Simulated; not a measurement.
# What PBE and CCSD(T) cost for BSiH2ClF

BSiH2ClF has 6 atoms, and is taken here with a charge of +1 and with spin multiplicity 1. A run at the CCSD(T)/def2-TZVPP level (174 basis functions) took 57 s, on 2 threads of an Arm Neoverse N1. Every run below took under a minute.

Neighbour distances include: Si–Cl 2.41 Å, B–Si 2.04 Å, B–F 1.24 Å, Cl–H 1.29 Å. Single points, computed with an electronic-structure code. Settings: def2-TZVPP (174 functions). Each run used 2 threads of an Arm Neoverse N1.

| Method | Energy (hartree) | Correlation energy (hartree) | HOMO–LUMO gap (eV) | Wall time | Notes |
| --- | --- | --- | --- | --- | --- |
| PBE-D4 | −874.88671 | – | – | 2.9 s |  |
| r²SCAN-D4 | −875.23358 | – | – | 6.0 s |  |
| B3LYP-D4 | −875.39893 | – | – | 4.4 s |  |
| PBE0-D4 | −874.94873 | – | 4.54 | 4.0 s |  |
| ωB97M-V | −875.27629 | – | – | 13 s |  |
| CCSD(T) | −874.19876 | −0.69383 | – | 57 s | 12 frozen orbitals |

At the same numerical settings on the same kind of machine, r²SCAN-D4 took about 2.1 times as long as PBE-D4, ωB97M-V about 4.5 times and CCSD(T) about 20 times.

The CCSD(T) run was launched with `dft run in.yaml --threads 2 --pin off --events-out ev --progress --plain --max-ram 4352MiB`.

Each time is the wall time of a single run on a shared host, where other jobs can slow it. The program was a development build of December 2026, and later builds may differ in speed. Unless noted, its times include a search for a lower state from other starts. The results hold for the settings shown, and need not be converged.
